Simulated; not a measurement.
# CH5GaOSi at 11 levels of theory: results, times and hardware

CH5GaOSi (SMILES O=[C]([SiH3])[GaH2]) has 9 atoms, and is taken here as neutral and with spin multiplicity 1. A run at the CCSD(T)/def2-TZVPP level (222 basis functions) needed 90 s, on 4 threads of an Arm Neoverse V2. Every run below took under five minutes.

Neighbour distances include: Ga–C 2.01 Å, Si–C 1.92 Å, C–O 1.22 Å, Ga–H 1.56 Å. Single points, computed with an electronic-structure code. Each run used 4 threads of an Arm Neoverse V2.

| Method | Basis | Energy (hartree) | Correlation energy (hartree) | HOMO–LUMO gap (eV) | Dipole (D) | Wall time | Notes |
| --- | --- | --- | --- | --- | --- | --- | --- |
| LDA | def2-TZVPP (222 functions) | −2325.56047 | – | 2.07 | – | 1.1 s |  |
| BLYP-D4 | def2-TZVPP (222 functions) | −2330.73602 | – | 2.19 | – | 1.7 s |  |
| B97M-V | def2-TZVPP (222 functions) | −2330.21595 | – | 2.65 | – | 6.5 s |  |
| r²SCAN-D4 | def2-TZVPP (222 functions) | −2330.58084 | – | 2.49 | 1.93 | 4.2 s | also forces |
| HSE06-D4 | def2-TZVPP (222 functions) | −2330.16129 | – | 3.66 | – | 2.6 s |  |
| PBE0-D4 | def2-TZVPP (222 functions) | −2330.17462 | – | 4.44 | – | 2.4 s |  |
| ωB97X-V | def2-TZVPP (222 functions) | −2330.41733 | – | 8.83 | – | 6.5 s |  |
| B2PLYP | def2-TZVPP (222 functions) | −2330.10682 | – | – | – | 4.6 s | 16 frozen orbitals |
| MP2 | def2-QZVPP (423 functions) | −2328.90243 | −1.02646 | – | – | 17 s | 16 frozen orbitals |
| RPA@PBE | def2-TZVPP (222 functions) | −2328.97717 | −1.23577 | – | – | 3.7 s | 16 frozen orbitals |
| CCSD(T) | def2-TZVPP (222 functions) | −2328.62607 | −0.80508 | – | – | 90 s | 16 frozen orbitals |

With matching settings and hardware, B2PLYP/def2-TZVPP took about 4.4 times as long as LDA/def2-TZVPP, RPA@PBE/def2-TZVPP about 3.5 times and CCSD(T)/def2-TZVPP about 85 times. No ratio to LDA/def2-TZVPP is drawn for r²SCAN-D4/def2-TZVPP or MP2/def2-QZVPP, since the runs differ in settings.

The CCSD(T)/def2-TZVPP run was launched with `dft run in.yaml --threads 4 --pin off --events-out ev --progress --plain --max-ram 10444MiB`.

Times are wall-clock times, each measured once on a host shared with other jobs, which makes it rough. The times of the program are those of a development build of December 2026. Unless noted, its times include a search for a lower state from other starts. Results belong to these settings; their convergence is not shown here.
